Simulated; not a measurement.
# The cost of calculations on Cs3RbHfNb3

The system is a crystal of composition Cs3RbHfNb3. A run at the r²SCAN level (8 atoms, 6×6×6 k mesh) needed 2.1 min, on 1 thread of an Arm Neoverse N1. Every run below took under ten minutes.

Cell: 8 atoms, space group P6/mmm, edges of 6.411, 6.411 and 6.553 Å, angles of 90°, 90° and 120°, 29.16 Å³ per atom. Single points with forces and stress, run with an electronic-structure code. Settings: a 6×6×6 k mesh; no spin polarisation. Hardware for each run: 1 thread of an Arm Neoverse N1.
- PBE (plane waves to 420 eV with PAW; also bands on a path, DOS, Bader charges and populations): 4.9 min; no gap, pressure 0.0 GPa
- r²SCAN (plane waves to 500 eV with PAW): 2.1 min; no gap, pressure −0.7 GPa

No ratio is drawn from the two times, since the runs differ in settings.

The r²SCAN run was launched with `dft run input.yaml --threads 1 --pin off --max-ram 2560MiB --backend cpu --events-out ev --progress --plain --runs-dir out`.

Times are wall-clock times, each measured once on a host shared with other jobs, which makes it rough. The program was a development build of December 2026, and later builds may differ in speed. The results hold for the settings shown, and need not be converged.
